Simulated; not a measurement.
# Timings for Mg9Ga15O32: PBEsol and HSE06

The system is a supercell of composition Mg9Ga15O32 with a charge of −1 per cell. A run at the HSE06 level (56 atoms, 1×1×1 shifted k mesh) finished in 3.3 min, on 7 threads of an Arm Neoverse V2.

Cell: 56 atoms, edges of 8.360 Å, angles of 90°, 10.43 Å³ per atom. Single point with forces, populations and analysis of states, computed with an electronic-structure code. Settings: plane waves to 420 eV with PAW; a 1×1×1 shifted k mesh; no spin polarisation; symmetry off. HSE06 took 3.3 min on 7 threads of an Arm Neoverse V2. Result: gap 6.25 eV, largest force 0.128 eV/Å.

Starting cell: 56 atoms, edges of 8.360 Å, angles of 90°, 10.43 Å³ per atom. Its atoms' positions may differ from those above. Relaxation of the atoms, run with an electronic-structure code. Further output: populations. Settings: plane waves to 420 eV with PAW; a 1×1×1 shifted k mesh; no spin polarisation; symmetry off. PBEsol took 23 s on 7 threads of an Arm Neoverse V2. Result: gap 4.45 eV.

The HSE06 run was launched with `dft run in.yaml --threads 7 --pin off --max-ram 13300MiB --runs-dir r --events-out ev --progress --plain`.

Times are wall-clock times, each measured once on a host shared with other jobs, which makes it rough. The program was a development build of December 2026, and later builds may differ in speed. Gaps lie between the cell's highest filled and lowest empty level on the k mesh. The 1×1×1 mesh is coarse, and a denser one would cost more. Results belong to these settings; their convergence is not shown here.
